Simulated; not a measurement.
# Cs2ScHgF6: results and run times by method

The system is a crystal of composition Cs2ScHgF6. A run at the r²SCAN level (10 atoms, 6×6×6 k mesh) took 2.3 min, on 2 threads of an Arm Neoverse N1. Every run below took under five minutes.

Cell: 10 atoms, space group Fm-3m, edges of 6.632 Å, angles of 60°, 20.62 Å³ per atom. Single points with forces, stress, Bader charges, populations and fields on a grid, computed with an electronic-structure code. Settings: plane waves to 500 eV with PAW; a 6×6×6 k mesh; spin-polarised. Hardware for each run: 2 threads of an Arm Neoverse N1.
- PBEsol: 97 s; no gap, pressure −2.7 GPa, largest force 0.221 eV/Å, net moment 0.99 μB
- r²SCAN: 2.3 min; gap 0.39 eV, pressure −2.3 GPa, largest force 0.208 eV/Å, net moment 1.00 μB

No ratio is drawn from the two times, since the runs differ in settings. r²SCAN gives a gap of 0.39 eV where PBEsol gives none.

The r²SCAN run was launched with `dft run input.yaml --threads 2 --pin off --max-ram 4096MiB --backend cpu --events-out ev --progress --plain --runs-dir out`.

Each time is the wall time of a single run on a shared host, where other jobs can slow it. The program was a development build of December 2026, and later builds may differ in speed. With spin, its times can include a search for a lower state. Gaps are read on the k mesh, which can miss the band edges. The results hold for the settings shown, and need not be converged.
